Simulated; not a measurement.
# The cost of calculations on GeH3Se3F

GeH3Se3F (SMILES F[Se][Se][Se][GeH3]) has 8 atoms, and is taken here as neutral and with spin multiplicity 1. A run at the r²SCAN-D4/def2-SVP level (157 basis functions) finished in 4.8 s, on 2 threads of an Arm Neoverse V1. Every run below took under ten seconds.

Neighbour distances: Se–Se 2.23 to 2.36 Å, Ge–Se 2.37 Å, Se–F 1.90 Å, Ge–H 1.50 Å. Single points, run with an electronic-structure code. Hardware for each run: 2 threads of an Arm Neoverse V1.
- r²SCAN-D4 (def2-SVP, 157 functions; no search from other starts): 4.8 s; energy −9382.05846 hartree, HOMO–LUMO gap 2.72 eV
- HF (STO-3G, 80 functions): 1.2 s; energy −9272.25018 hartree

No cost ratio is given, since the runs differ in settings.

The r²SCAN-D4/def2-SVP run was launched with `dft run input.yaml --threads 2 --pin off --max-ram 6090MiB --events-out events.jsonl --progress --plain --runs-dir runs`.

Times are wall-clock times, each measured once on a host shared with other jobs, which makes it rough. The program was a development build of December 2026, and later builds may differ in speed. Unless noted, its times include a search for a lower state from other starts. The results hold for the settings shown, and need not be converged.
